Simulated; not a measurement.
# SiH5O: results and run times by method

SiH5O has 7 atoms, and is taken here with a charge of +1 and with spin multiplicity 1. A run at the CCSD(T)/def2-TZVPP level (143 basis functions) needed 6.0 s, on 2 threads of an Arm Neoverse V2.

Neighbour distances: Si–O 1.58 Å, Si–H 1.46 to 1.47 Å, O–H 0.96 Å, H–H 0.77 Å. No bond of normal length joins SiH3O and H2, which come within 2.00 Å. Single points, run with an electronic-structure code. Settings: def2-TZVPP (143 functions). Each run used 2 threads of an Arm Neoverse V2.
- PBE-D4: 0.75 s; energy −367.22716 hartree
- r²SCAN-D4: 1.6 s; energy −367.39876 hartree
- B3LYP-D4: 1.1 s; energy −367.49832 hartree
- PBE0-D4: 1.0 s; energy −367.25798 hartree, HOMO–LUMO gap 9.09 eV
- ωB97M-V: 3.5 s; energy −367.40594 hartree
- CCSD(T) (6 frozen orbitals): 6.0 s; energy −366.88938 hartree, correlation energy −0.41365 hartree

At the same numerical settings on the same kind of machine, ωB97M-V took about 2.2 times as long as r²SCAN-D4, and CCSD(T) about 3.8 times.

The CCSD(T) run was launched with `dft run in.yaml --threads 2 --pin off --events-out ev --progress --plain --max-ram 4352MiB`.

Times are wall-clock times, each measured once on a shared host, where other jobs can slow it. The times of the program are those of a development build of December 2026. Unless noted, its times include a search for a lower state from other starts. The results hold for the settings shown, and need not be converged.
